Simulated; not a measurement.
# What PBE and r²SCAN cost for Al2H5OCl

Al2H5OCl has 9 atoms, and is taken here as neutral and with spin multiplicity 1. A geometry optimisation at the r²SCAN-D4/def2-SVP level (93 basis functions) took 78 s, on 2 threads of an Arm Neoverse V1. Every run below took under five minutes.

Neighbour distances at the start: Al–O 1.71 to 1.76 Å, Cl–H 1.34 Å, Al–H 1.58 to 1.59 Å. No bond of normal length joins Al2H4O and HCl, which come within 2.21 Å. Geometry optimisation, computed with an electronic-structure code. Settings: def2-SVP (93 functions). r²SCAN-D4 took 78 s on 2 threads of an Arm Neoverse V1. Result: energy −1022.93448 hartree, dipole 5.77 D.

Neighbour distances at the start: Al–O 1.73 to 1.76 Å, Cl–H 1.34 Å, Al–H 1.59 to 1.61 Å. No bond of normal length joins Al2H4O and HCl, which come within 2.21 Å. Geometry optimisation, computed with an electronic-structure code. Settings: def2-SVP (93 functions). PBE-D4 took 28 s on 2 threads of an AMD EPYC 7R43 (Zen 3). Result: energy −1022.49448 hartree, dipole 5.37 D.

The r²SCAN-D4 run was launched with `dft run input.yaml --threads 2 --pin off --max-ram 3072MiB --backend cpu --events-out ev --progress --plain --runs-dir out`.

Times are wall-clock times, each measured once on a shared host, where other jobs can slow it. The program was a development build of December 2026, and later builds may differ in speed. Unless noted, its times include a search for a lower state from other starts. The results hold for the settings shown, and need not be converged.
